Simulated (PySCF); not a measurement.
The cost of calculations on C3H5SSe

C3H5SSe (SMILES CC(=S)C[Se-]) has 10 atoms, and is taken here with a charge of −1 and with spin multiplicity 1. An NMR calculation at the PBE0/pcSseg-1 level (141 basis functions) took 15 s in PySCF, on 1 thread of an Arm Neoverse V1. Every run below took under a minute.

Neighbour distances: C–Se 2.00 Å, C–S 1.64 Å, C–C 1.46 to 1.49 Å, C–H 1.09 Å. NMR calculations, computed with PySCF 2.14.0 (with in-house routines). Settings: density fitting. Hardware for each run: 1 thread of an Arm Neoverse V1.

Method     Basis                     Mean C shielding (ppm)  Mean H shielding (ppm)  HOMO–LUMO gap (eV)  Wall time  Notes
KT3        def2-SVP (117 functions)  98.1                    28.44                   1.24                14 s
CAM-B3LYP  pcSseg-1 (141 functions)  65.4                    28.45                   5.12                24 s
PBE0       pcSseg-1 (141 functions)  73.7                    28.22                   2.90                15 s       also field gradients and a triplet excitation

No ratio to KT3/def2-SVP is drawn for CAM-B3LYP/pcSseg-1 or PBE0/pcSseg-1, since the runs differ in settings.

Each time is the wall time of a single run on a shared host, where other jobs can slow it. The results hold for the settings shown, and need not be converged.
